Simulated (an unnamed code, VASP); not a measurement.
# RhAu3As2: results and run times by method

The system is a crystal of composition RhAu3As2. A relaxation of cell and atoms at the r²SCAN+rVV10 level (6 atoms, 8×8×8 k mesh) finished in 4.4 min in the unnamed code, on 2 threads of an Intel Xeon Platinum 8488C (Sapphire Rapids).

Starting cell: 6 atoms, space group Imm2, edges of 6.466 Å, angles of 144.9°, 60.2° and 132.8°, 18.82 Å³ per atom. Relaxation of cell and atoms, run with the unnamed code. Settings: plane waves to 500 eV with PAW; an 8×8×8 k mesh; no spin polarisation. r²SCAN+rVV10 took 4.4 min on 2 threads of an Intel Xeon Platinum 8488C (Sapphire Rapids). Result: relaxed volume 18.96 Å³/atom, no gap.

The cell is the same as at the start above. Single point with forces, stress and fields on a grid, run with VASP 6.6.1. Settings: plane waves to 500 eV with PAW (As, Au, Rh_pv); a 6×6×6 k mesh; no spin polarisation; PBEsol with 1 MPI rank on an AMD EPYC (Zen 5). Result: no gap, pressure 0.0 GPa, largest force 0.017 eV/Å.

The r²SCAN+rVV10 run was launched with `dft run input.yaml --threads 2 --pin off --max-ram 2211MiB --backend cpu --events-out ev --progress --plain --runs-dir out`.

Each time is the wall time of a single run on a shared host, where other jobs can slow it. The unnamed code was a development build of December 2026, and later builds may differ in speed. Results belong to these settings; their convergence is not shown here.
